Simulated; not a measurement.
The cost of calculations on Mg3Te3

Mg3Te3 has 6 atoms, and is taken here as neutral and with spin multiplicity 1. A run at the CCSD(T)/def2-SVP level (132 basis functions) needed 20 s, on 4 threads of an Arm Neoverse V2, building on an earlier run. Every run below took under a minute.

Neighbour distances: Mg–Te 2.62 Å, Mg–Mg 3.39 to 3.40 Å. Single points, run with an electronic-structure code. Settings: no search from other starts; core potential; started from an earlier run. Each run used 4 threads of an Arm Neoverse V2.

Method      Basis                      Energy (hartree)  Correlation energy (hartree)  HOMO–LUMO gap (eV)  Dipole (D)  Wall time  Notes
PBE-D4      def2-TZVP (246 functions)  −1404.22544       –                             2.51                –           3.4 s
r²SCAN-D4   def2-TZVP (246 functions)  −1404.85526       –                             3.05                0.03        9.5 s      also forces
LC-ωPBE     def2-TZVP (246 functions)  −1404.46868       –                             8.17                –           6.0 s
PBE0-D4     def2-TZVP (246 functions)  −1404.34210       –                             4.07                –           9.0 s
r²SCANh-D4  def2-TZVP (246 functions)  −1404.81773       –                             3.58                –           12 s
MP2         def2-TZVP (246 functions)  −1402.10076       −1.94844                      –                   –           8.0 s      15 frozen orbitals
RPA@PBE     def2-TZVP (246 functions)  −1402.67539       −2.58204                      –                   –           14 s       15 frozen orbitals
CCSD(T)     def2-SVP (132 functions)   −1400.40232       −0.49022                      –                   –           20 s       15 frozen orbitals

No ratio to PBE-D4/def2-TZVP is drawn for the higher levels, because of different settings or a start from an earlier run.

The CCSD(T)/def2-SVP run was launched with:
    dft run in.yaml --threads 4 --pin off --events-out ev --progress --plain --max-ram 4787MiB

Each time is the wall time of a single run on a shared host, where other jobs can slow it. The times of the program are those of a development build of December 2026. The results hold for the settings shown, and need not be converged.
